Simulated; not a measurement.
Timings for CH6AlNO2Si: PBE, CCSD(T) and more

CH6AlNO2Si has 12 atoms, and is taken here as neutral and with spin multiplicity 1. A run at the CCSD(T)/def2-TZVPP level (292 basis functions) took 4.7 min, on 4 threads of an Arm Neoverse V2. Every run below took under five minutes.

Neighbour distances include: Si–N 1.83 Å, Al–O 1.72 Å, Al–N 2.02 Å, Si–C 2.02 Å. Single points, computed with an electronic-structure code. Each run used 4 threads of an Arm Neoverse V2.

Method     Basis                       Energy (hartree)  Correlation energy (hartree)  HOMO–LUMO gap (eV)  Dipole (D)  Wall time  Notes
PBE-D4     def2-TZVPP (292 functions)  −778.48408        –                             1.50                3.43        3.1 s      also forces
r²SCAN-D4  def2-TZVPP (292 functions)  −778.86072        –                             1.81                3.61        6.0 s      also forces
B3LYP-D4   def2-TZVPP (292 functions)  −779.10200        –                             3.31                3.69        6.0 s      also forces
PBE0-D4    def2-TZVPP (292 functions)  −778.53384        –                             3.68                –           3.9 s
ωB97X-V    def2-TZVPP (292 functions)  −778.86828        –                             8.14                –           10 s
B2PLYP     def2-TZVPP (292 functions)  −778.62745        –                             –                   –           8.5 s      14 frozen orbitals
MP2        def2-QZVPP (548 functions)  −777.73318        −1.12021                      –                   –           31 s       14 frozen orbitals
CCSD(T)    def2-TZVPP (292 functions)  −777.70779        −1.12280                      –                   –           4.7 min    14 frozen orbitals

With matching settings and hardware, r²SCAN-D4/def2-TZVPP took about 1.9 times as long as PBE-D4/def2-TZVPP, and B3LYP-D4/def2-TZVPP about 1.9 times. No ratio to PBE-D4/def2-TZVPP is drawn for the other higher levels, since the runs differ in settings.

The CCSD(T)/def2-TZVPP run was launched with:
    dft run in.yaml --threads 4 --pin off --events-out ev --progress --plain --max-ram 10444MiB

Times are wall-clock times, each measured once on a host shared with other jobs, which makes it rough. The times of the program are those of a development build of December 2026. Unless noted, its times include a search for a lower state from other starts. The results hold for the settings shown, and need not be converged.
